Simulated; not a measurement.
# How long does r²SCAN take for SnSi2H5OF?

SnSi2H5OF has 10 atoms, and is taken here as neutral and with spin multiplicity 1. A run at the r²SCAN-D4/def2-SVP level (115 basis functions) finished in 2.4 s, on 2 threads of an Intel Xeon Platinum 8259CL (Cascade Lake). Every run below took under ten seconds.

Neighbour distances include: Sn–Si 2.63 Å, Sn–O 2.01 Å, Si–F 1.64 Å, Si–O 1.61 Å. Single points, run with an electronic-structure code. Hardware for each run: 2 threads of an Intel Xeon Platinum 8259CL (Cascade Lake).

| Method | Basis | Energy (hartree) | HOMO–LUMO gap (eV) | Wall time | Notes |
| --- | --- | --- | --- | --- | --- |
| r²SCAN-D4 | def2-SVP (115 functions) | −971.06232 | 1.93 | 2.4 s | no search from other starts; core potential |
| HF | STO-3G (60 functions) | −6709.30289 | – | 0.93 s |  |

No cost ratio is given, since the runs differ in settings.

The r²SCAN-D4/def2-SVP run was launched with `dft run input.yaml --threads 2 --pin off --max-ram 4350MiB --events-out events.jsonl --progress --plain --runs-dir runs`.

Each time is the wall time of a single run on a shared host, where other jobs can slow it. The times of the program are those of a development build of December 2026. Unless noted, its times include a search for a lower state from other starts. Results belong to these settings; their convergence is not shown here.
